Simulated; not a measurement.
# Cu2Sn at 2 levels of theory: results, times and hardware

The system is a crystal of composition Cu2Sn. A run at the r²SCAN level (6 atoms, 8×8×6 k mesh) needed 44 s, on 1 thread of an Intel Xeon Platinum 8259CL (Cascade Lake). Every run below took under five minutes.

Cell: 6 atoms, space group P4/nmm, edges of 3.937, 3.937 and 6.312 Å, angles of 90°, 16.30 Å³ per atom. Single points with forces and stress, run with an electronic-structure code. Settings: an 8×8×6 k mesh; no spin polarisation. Each one ran with 1 thread of an Intel Xeon Platinum 8259CL (Cascade Lake).

| Method | Basis | Gap (eV) | Pressure (GPa) | Largest force (eV/Å) | Wall time | Notes |
| --- | --- | --- | --- | --- | --- | --- |
| PBE | PAW, 420 eV | none | 0.0 | 0.002 | 2.3 min | also bands on a path, DOS, Bader charges, populations and fields on a grid |
| r²SCAN | PAW, 500 eV | none | −4.0 | 0.201 | 44 s |  |

No ratio is drawn from the two times, since the runs differ in settings.

The r²SCAN run was launched with `dft run input.yaml --threads 1 --pin off --max-ram 2560MiB --backend cpu --events-out ev --progress --plain --runs-dir out`.

Each time is the wall time of a single run on a shared host, where other jobs can slow it. The times of the program are those of a development build of December 2026. Results belong to these settings; their convergence is not shown here.
